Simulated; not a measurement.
# Timings for GaH2TeCl2: r²SCAN, CCSD(T) and more

GaH2TeCl2 has 6 atoms, and is taken here with a charge of +1 and with spin multiplicity 1. A run at the CCSD(T)/def2-SVP level (104 basis functions) needed 9.0 s, on 2 threads of an Intel Xeon Platinum 8375C (Ice Lake).

Neighbour distances include: Ga–Te 2.82 Å, Te–Cl 2.42 Å, Ga–Cl 2.10 to 2.56 Å, Te–H 1.67 Å. Single points, run with an electronic-structure code. Settings: core potential. Each one ran with 2 threads of an Intel Xeon Platinum 8375C (Ice Lake).

| Method | Basis | Energy (hartree) | Correlation energy (hartree) | HOMO–LUMO gap (eV) | Wall time | Notes |
| --- | --- | --- | --- | --- | --- | --- |
| PBE0 | def2-TZVPD (223 functions) | −3113.76065 | – | 4.19 | 9.0 s | also forces |
| MP2 | def2-TZVPP (210 functions) | −3111.30913 | −1.05697 | – | 6.0 s | 23 frozen orbitals |
| CCSD(T) | def2-SVP (104 functions) | −3110.31519 | −0.64416 | – | 9.0 s | 23 frozen orbitals |

No ratio to PBE0/def2-TZVPD is drawn for MP2/def2-TZVPP or CCSD(T)/def2-SVP, since the runs differ in settings.

Another geometry was used too. Neighbour distances include: Ga–Te 3.02 Å, Te–Cl 2.37 Å, Ga–Cl 2.05 to 2.45 Å, Te–H 1.63 Å. Single point, computed with an electronic-structure code. Settings: def2-SVP (104 functions); no search from other starts; core potential. r²SCAN-D4 took 1.8 s on 2 threads of an Intel Xeon Platinum 8375C (Ice Lake). Result: energy −3113.76254 hartree.

The CCSD(T)/def2-SVP run was launched with `dft run input.yaml --threads 2 --pin off --max-ram 4350MiB --events-out events.jsonl --progress --plain --runs-dir runs`.

Each time is the wall time of a single run on a shared host, where other jobs can slow it. The times of the program are those of a development build of December 2026. Unless noted, its times include a search for a lower state from other starts. Results belong to these settings; their convergence is not shown here.
